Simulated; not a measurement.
# How long does PBE0 take for Si3HOF?

Si3HOF (SMILES F[Si]12O[Si]1=[SiH]2) has 6 atoms, and is taken here as neutral and with spin multiplicity 3, which need not be its ground state. A run at the PBE0/def2-TZVPD level (218 basis functions) needed 40 s, on 1 thread of an Intel Xeon 6975P-C (Granite Rapids). Every run below took under a minute.

Neighbour distances: Si–Si 2.25 to 2.52 Å, Si–F 1.62 Å, Si–O 1.68 to 1.75 Å, Si–H 1.51 Å. Single point, computed with an electronic-structure code. Settings: def2-TZVPD (218 functions); unrestricted. PBE0 took 40 s on 1 thread of an Intel Xeon 6975P-C (Granite Rapids). Result: energy −1043.70708 hartree.

Another geometry was used too. Neighbour distances: Si–Si 2.23 to 2.49 Å, Si–F 1.62 Å, Si–O 1.67 to 1.76 Å, Si–H 1.51 Å. Single point, run with an electronic-structure code. Settings: def2-SVP (87 functions); unrestricted; no search from other starts. r²SCAN-D4 took 6.0 s on 1 thread of an Intel Xeon 6975P-C (Granite Rapids). Result: energy −1043.55445 hartree.

The PBE0/def2-TZVPD run was launched with `dft run input.yaml --threads 1 --pin off --max-ram 2610MiB --events-out events.jsonl --progress --plain --runs-dir runs`.

Times are wall-clock times, each measured once on a shared host, where other jobs can slow it. The program was a development build of December 2026, and later builds may differ in speed. Unless noted, its times include a search for a lower state from other starts. Results belong to these settings; their convergence is not shown here.
